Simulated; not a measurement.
Al4Sb5: results and run times by method

Al4Sb5 has 9 atoms, and is taken here with a charge of −1 and with spin multiplicity 3, which need not be its ground state. A run at the PBE0-D4/def2-SVP level (202 basis functions) took 55 s, on 4 threads of an Arm Neoverse V1.

Neighbour distances: Sb–Sb 2.92 Å, Al–Sb 2.51 to 3.23 Å, Al–Al 2.77 to 2.88 Å. Single points, run with an electronic-structure code. Settings: def2-SVP (202 functions); unrestricted; no search from other starts; core potential. Hardware for each run: 4 threads of an Arm Neoverse V1.

Method     Energy (hartree)  Wall time  Notes
PBE-D4     −2170.48236       17 s       started from an earlier run
r²SCAN-D4  −2171.37784       43 s       started from an earlier run
PBE0-D4    −2170.61213       55 s

No ratio to PBE-D4 is drawn for r²SCAN-D4 or PBE0-D4, because of different settings or a start from an earlier run. The highest filled level lies above zero in at least one run, where the extra charge is then held only by the finite basis.

The PBE0-D4 run was launched with:
    dft run in.yaml --threads 4 --pin off --events-out ev --progress --plain --max-ram 6963MiB

Each time is the wall time of a single run on a host shared with other jobs, which makes it rough. The times of the program are those of a development build of December 2026. The results hold for the settings shown, and need not be converged.
